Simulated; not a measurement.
# What PBE and CCSDT(Q) cost for GaGePH

GaGePH has 4 atoms, and is taken here with a charge of +1 and with spin multiplicity 3, which need not be its ground state. A run at the CCSDT(Q)/cc-pVDZ level (77 basis functions) took 2.3 min, on 1 thread of an Arm Neoverse V1.

Neighbour distances: Ga–Ge 2.73 Å, Ge–P 2.23 Å, Ga–P 2.44 Å, P–H 1.42 Å. Single points, run with an electronic-structure code. Each run used 1 thread of an Arm Neoverse V1.

| Method | Basis | Energy (hartree) | Correlation energy (hartree) | Wall time | Notes |
| --- | --- | --- | --- | --- | --- |
| PBE | cc-pVDZ (77 functions) | −4342.67989 | – | 22 s | unrestricted |
| r²SCAN | cc-pVDZ (77 functions) | −4343.38030 | – | 36 s | unrestricted |
| HF | cc-pVDZ (77 functions) | −4339.58646 | – | 22 s | unrestricted |
| B3LYP | cc-pVDZ (77 functions) | −4343.54817 | – | 17 s | unrestricted |
| PBE0 | cc-pVDZ (77 functions) | −4342.79166 | – | 12 s | unrestricted |
| ωB97M-V | cc-pVDZ (77 functions) | −4343.19257 | – | 61 s | unrestricted |
| B2PLYP | cc-pVDZ (77 functions) | −4342.47014 | – | 18 s | 33 frozen orbitals; unrestricted |
| MP2 | STO-3G (46 functions) | −4290.13161 | −0.13618 | 28 s | no frozen orbitals; restricted open-shell; also forces |
| RPA@PBE | cc-pVDZ (77 functions) | −4339.94625 | −0.40873 | 38 s | 33 frozen orbitals; unrestricted |
| CCSD(T) | cc-pVDZ (77 functions) | −4339.84925 | −0.26480 | 4.2 s | 33 frozen orbitals; unrestricted; no search from other starts |
| CCSDT(Q) | cc-pVDZ (77 functions) | −4339.85213 | −0.27900 | 2.3 min | 33 frozen orbitals; restricted open-shell |

No ratio to PBE/cc-pVDZ is drawn for the higher levels, because of different settings or searches for a lower state. ⟨S²⟩ of the unrestricted determinant reaches 2.17, against 2.00 for a pure spin state.

The CCSDT(Q)/cc-pVDZ run was launched with `dft run in.yaml --threads 1 --pin off --events-out ev --progress --plain --max-ram 2393MiB`.

Each time is the wall time of a single run on a host shared with other jobs, which makes it rough. The program was a development build of December 2026, and later builds may differ in speed. Unless noted, its times include a search for a lower state from other starts. The results hold for the settings shown, and need not be converged.
